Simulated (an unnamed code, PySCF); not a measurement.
C4H5NO: results and run times by method

C4H5NO (SMILES Cc1cocn1) has 11 atoms, and is taken here as neutral and with spin multiplicity 1. A run at the MP2/def2-TZVPP level (256 basis functions) finished in 7.5 s in the unnamed code, on 2 threads of an Arm Neoverse V2.

Neighbour distances: C–O 1.34 to 1.36 Å, C–N 1.29 to 1.39 Å, C–C 1.35 to 1.48 Å, C–H 1.08 to 1.09 Å. NMR calculations, computed with PySCF 2.14.0 (with in-house routines). Settings: pcSseg-2 (286 functions); density fitting. Each run used 1 thread of an Intel Xeon 6975P-C (Granite Rapids).

Method   Mean C shielding (ppm)  Mean H shielding (ppm)  HOMO–LUMO gap (eV)  Notes
KT3      75.0                    27.25                   4.96
B97-2    70.8                    27.27                   6.69
PBE0     69.5                    27.15                   7.00                also field gradients
ωB97X-D  68.4                    27.28                   10.65

Another geometry was used too. Neighbour distances: C–O 1.35 to 1.37 Å, C–N 1.29 to 1.39 Å, C–C 1.37 to 1.49 Å, C–H 1.09 to 1.10 Å. Single points, computed with the unnamed code. Each run used 2 threads of an Arm Neoverse V2.

Method   Basis                       Energy (hartree)  Correlation energy (hartree)  Wall time  Notes
MP2      def2-TZVPP (256 functions)  −284.85719        −1.07441                      7.5 s      6 frozen orbitals
CCSD(T)  def2-SVP (109 functions)    −284.40126        −0.94336                      11 s       6 frozen orbitals

No cost ratio is given, since the runs differ in settings.

Another geometry was used too. Neighbour distances: C–O 1.34 to 1.35 Å, C–N 1.29 to 1.37 Å, C–C 1.36 to 1.48 Å, C–H 1.07 to 1.09 Å. Single point, computed with the unnamed code. Settings: def2-SVP (109 functions); no search from other starts. r²SCAN-D4 took 1.9 s on 2 threads of an Arm Neoverse V2. Result: energy −285.02315 hartree, HOMO–LUMO gap 5.37 eV.

The MP2/def2-TZVPP run was launched with:
    dft run input.yaml --threads 2 --pin off --max-ram 5220MiB --events-out events.jsonl --progress --plain --runs-dir runs

Times are wall-clock times, each measured once on a shared host, where other jobs can slow it. The unnamed code was a development build of December 2026, and later builds may differ in speed. Unless noted, its times include a search for a lower state from other starts. Results belong to these settings; their convergence is not shown here.
